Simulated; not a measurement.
# C2H7BO2Si at 8 levels of theory: results, times and hardware

C2H7BO2Si (SMILES OC1COB1[SiH3]) has 13 atoms, and is taken here as neutral and with spin multiplicity 1. A run at the CCSD(T)/def2-TZVPP level (295 basis functions) finished in 19 min, on 4 threads of an Arm Neoverse V1.

Neighbour distances include: B–Si 2.02 Å, C–O 1.41 to 1.46 Å, B–O 1.36 Å, C–C 1.53 Å. Single points, computed with an electronic-structure code. Each run used 4 threads of an Arm Neoverse V1.

| Method | Basis | Energy (hartree) | Correlation energy (hartree) | HOMO–LUMO gap (eV) | Dipole (D) | Wall time | Notes |
| --- | --- | --- | --- | --- | --- | --- | --- |
| PBE-D4 | def2-TZVPP (295 functions) | −544.86270 | – | 3.69 | 1.29 | 3.7 s | also forces |
| r²SCAN-D4 | def2-TZVPP (295 functions) | −545.14536 | – | 4.18 | 1.32 | 7.5 s | also forces |
| PBE0-D4 | def2-TZVPP (295 functions) | −544.90590 | – | 6.05 | – | 4.7 s |  |
| ωB97M-V | def2-TZVPP (295 functions) | −545.19187 | – | 10.28 | 1.32 | 18 s | also forces |
| ωB97X-V | def2-TZVPP (295 functions) | −545.19042 | – | 10.63 | – | 12 s |  |
| B2PLYP | def2-TZVPP (295 functions) | −544.99206 | – | – | – | 9.0 s | 10 frozen orbitals |
| MP2 | def2-QZVPP (565 functions) | −544.37010 | −1.09777 | – | – | 41 s | 10 frozen orbitals |
| CCSD(T) | def2-TZVPP (295 functions) | −544.36593 | −1.11404 | – | – | 19 min | 10 frozen orbitals |

At the same numerical settings on the same kind of machine, r²SCAN-D4/def2-TZVPP took about 2.1 times as long as PBE-D4/def2-TZVPP, and ωB97M-V/def2-TZVPP about 4.8 times. No ratio to PBE-D4/def2-TZVPP is drawn for the other higher levels, since the runs differ in settings.

The CCSD(T)/def2-TZVPP run was launched with `dft run in.yaml --threads 4 --pin off --events-out ev --progress --plain --max-ram 10444MiB`.

Each time is the wall time of a single run on a shared host, where other jobs can slow it. The program was a development build of December 2026, and later builds may differ in speed. Unless noted, its times include a search for a lower state from other starts. The results hold for the settings shown, and need not be converged.
